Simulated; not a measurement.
# How long does CCSDT(Q) take for AlBPH?

AlBPH has 4 atoms, and is taken here as neutral and with spin multiplicity 3, which need not be its ground state. A run at the CCSDT(Q)/cc-pVDZ level (55 basis functions) needed 3.0 min, on 1 thread of an Intel Xeon at 2.5 GHz. Every run below took under five minutes.

Neighbour distances: Al–P 2.41 Å, B–P 1.90 Å, P–H 1.42 Å. Single points, computed with an electronic-structure code. Settings: cc-pVDZ (55 functions); unrestricted. Hardware for each run: 1 thread of an Intel Xeon at 2.5 GHz.

| Method | Energy (hartree) | Correlation energy (hartree) | Dipole (D) | Wall time | Notes |
| --- | --- | --- | --- | --- | --- |
| PBE | −608.72095 | – | – | 22 s |  |
| r²SCAN | −608.98696 | – | 2.71 | 22 s | also forces |
| HF | −607.78391 | – | – | 14 s |  |
| B3LYP | −609.09361 | – | – | 17 s |  |
| ωB97M-V | −609.00057 | – | 3.34 | 20 s | also forces |
| ωB97X-V | −608.93807 | – | – | 17 s |  |
| B2PLYP | −608.76962 | – | – | 15 s | 11 frozen orbitals |
| RPA@PBE | −608.16213 | −0.41173 | – | 27 s | 11 frozen orbitals |
| CCSD(T) | −608.03577 | −0.25187 | – | 66 s | 11 frozen orbitals; also forces |
| CCSDT(Q) | −608.03879 | −0.25488 | – | 3.0 min | 11 frozen orbitals |

No ratio to PBE is drawn for the higher levels, because of different settings or searches for a lower state. CCSDT(Q) lies 3.02 millihartree below CCSD(T). A busy host probably lengthened the run of HF.

The CCSDT(Q) run was launched with `dft run in.yaml --threads 1 --pin off --events-out ev --progress --plain --max-ram 2393MiB`.

Times are wall-clock times, each measured once on a shared host, where other jobs can slow it. The times of the program are those of a development build of December 2026. Unless noted, its times include a search for a lower state from other starts. Results belong to these settings; their convergence is not shown here.
